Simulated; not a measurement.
# The cost of calculations on Si20C20NH3

The system is a slab of composition Si20C20NH3. A run at the HSE06-D3(BJ) level (44 atoms, 3×2×1 k mesh) finished in 15 min, on 4 threads of an AMD EPYC (Zen 3).

Cell: 44 atoms, edges of 6.166, 8.720 and 21.666 Å, angles of 90°. Single points, run with an electronic-structure code. Settings: a 3×2×1 k mesh; no spin polarisation. Hardware for each run: 4 threads of an AMD EPYC (Zen 3).
- PBE (plane waves to 420 eV with PAW; also forces): 38 s; gap 0.04 eV, largest force 3.350 eV/Å
- PBEsol (plane waves to 420 eV with PAW; also forces): 43 s; gap 0.04 eV, largest force 3.415 eV/Å
- r²SCAN (plane waves to 500 eV with PAW; also forces): 1.7 min; gap 0.15 eV, largest force 3.821 eV/Å
- HSE06-D3(BJ) (plane waves to 420 eV with PAW): 15 min; gap 0.62 eV

No ratio to PBE is drawn for r²SCAN or HSE06-D3(BJ), since the runs differ in settings. From PBE to HSE06-D3(BJ) the gap goes from 0.04 to 0.62 eV. The forces show that the atoms are well away from equilibrium.

The HSE06-D3(BJ) run was launched with `dft run input.yaml --threads 4 --pin off --max-ram 8192MiB --backend cpu --events-out ev --progress --plain --runs-dir out`.

Each time is the wall time of a single run on a host shared with other jobs, which makes it rough. The program was a development build of December 2026, and later builds may differ in speed. Gaps lie between the cell's highest filled and lowest empty level on the k mesh. Results belong to these settings; their convergence is not shown here.
